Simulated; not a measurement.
# BSiH3OCl at 6 levels of theory: results, times and hardware

BSiH3OCl has 7 atoms, and is taken here with a charge of +1 and with spin multiplicity 1. A run at the CCSD(T)/def2-TZVPP level (188 basis functions) took 45 s, on 2 threads of an Arm Neoverse V1. Every run below took under a minute.

Neighbour distances include: Si–Cl 2.41 Å, B–Si 2.03 Å, B–O 1.26 Å, Cl–H 1.29 Å. Single points, computed with an electronic-structure code. Settings: def2-TZVPP (188 functions). Each run used 2 threads of an Arm Neoverse V1.

| Method | Energy (hartree) | Correlation energy (hartree) | HOMO–LUMO gap (eV) | Wall time | Notes |
| --- | --- | --- | --- | --- | --- |
| PBE-D4 | −850.88910 | – | – | 1.9 s |  |
| r²SCAN-D4 | −851.22562 | – | – | 3.8 s |  |
| B3LYP-D4 | −851.38911 | – | – | 2.7 s |  |
| PBE0-D4 | −850.95212 | – | 4.64 | 2.6 s |  |
| ωB97M-V | −851.26373 | – | – | 8.5 s |  |
| CCSD(T) | −850.20567 | −0.68890 | – | 45 s | 12 frozen orbitals |

With matching settings and hardware, r²SCAN-D4 took about 2.0 times as long as PBE-D4, ωB97M-V about 4.6 times and CCSD(T) about 24 times.

The CCSD(T) run was launched with `dft run in.yaml --threads 2 --pin off --events-out ev --progress --plain --max-ram 4352MiB`.

Each time is the wall time of a single run on a shared host, where other jobs can slow it. The program was a development build of December 2026, and later builds may differ in speed. Unless noted, its times include a search for a lower state from other starts. The results hold for the settings shown, and need not be converged.
